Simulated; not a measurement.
# How long does HSE06 take for CaSi47C48H?

The system is a supercell of composition CaSi47C48H. A run at the HSE06 level (97 atoms, 1×1×1 shifted k mesh) needed 6.1 min, on 8 threads of an Intel Xeon Platinum 8259CL (Cascade Lake), building on an earlier run. Every run below took under ten minutes.

Cell: 97 atoms, edges of 10.718, 10.718 and 10.129 Å, angles of 90°, 90° and 120°, 10.39 Å³ per atom. Single points with forces, computed with an electronic-structure code. Settings: a 1×1×1 shifted k mesh; spin-polarised; total moment held. Each one ran with 8 threads of an Intel Xeon Platinum 8259CL (Cascade Lake).

| Method | Basis | Gap (eV) | Largest force (eV/Å) | Net moment (μB) | Wall time | Notes |
| --- | --- | --- | --- | --- | --- | --- |
| PBE | PAW (an earlier set), 420 eV | 0.17 | 0.003 | 1.00 | 14 s | started from an earlier run |
| r²SCAN | PAW (an earlier set), 500 eV | 0.33 | 0.473 | 1.00 | 47 s |  |
| HSE06 | PAW (an earlier set), 420 eV | – | 0.651 | – | 6.1 min | started from an earlier run; also populations, field gradients and analysis of states |

No ratio to PBE is drawn for r²SCAN or HSE06, since the runs differ in settings. At one k point in this cell, the results of HSE06 may be off.

The HSE06 run was launched with `dft run input.yaml --threads 8 --pin off --max-ram 18841MiB --backend cpu --events-out ev --progress --plain --runs-dir out`.

Each time is the wall time of a single run on a host shared with other jobs, which makes it rough. The times of the program are those of a development build of December 2026. With spin, its times can include a search for a lower state. Gaps lie between the cell's highest filled and lowest empty level on the k mesh. Results belong to these settings; their convergence is not shown here.
